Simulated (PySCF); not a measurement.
# C5H9N: results and run times by method

C5H9N (SMILES C#CCNCC) has 15 atoms, and is taken here as neutral and with spin multiplicity 1. A TDDFT calculation at the PBE0/def2-SVPD level (192 basis functions) took 17 s in PySCF, on 1 thread of an Arm Neoverse V2. Every run below took under a minute.

Neighbour distances: C–N 1.45 Å, C–C 1.20 to 1.52 Å, N–H 1.02 Å, C–H 1.05 to 1.11 Å. TDDFT calculations with polarisability, run with PySCF 2.14.0 (with in-house routines). Settings: density fitting. Hardware for each run: 1 thread of an Arm Neoverse V2.
- LC-ωPBE (MINI, 39 functions; 3 singlets; Tamm–Dancoff; continuum solvent, cyclohexane): 3.9 s; lowest singlet excitation 7.07 eV, HOMO–LUMO gap 12.41 eV
- PBE0 (def2-SVPD, 192 functions; 6 singlets and 2 triplets): 17 s; lowest singlet excitation 5.97 eV, HOMO–LUMO gap 7.28 eV

No ratio is drawn from the two times, since the runs differ in settings.

Each time is the wall time of a single run on a shared host, where other jobs can slow it. Results belong to these settings; their convergence is not shown here.
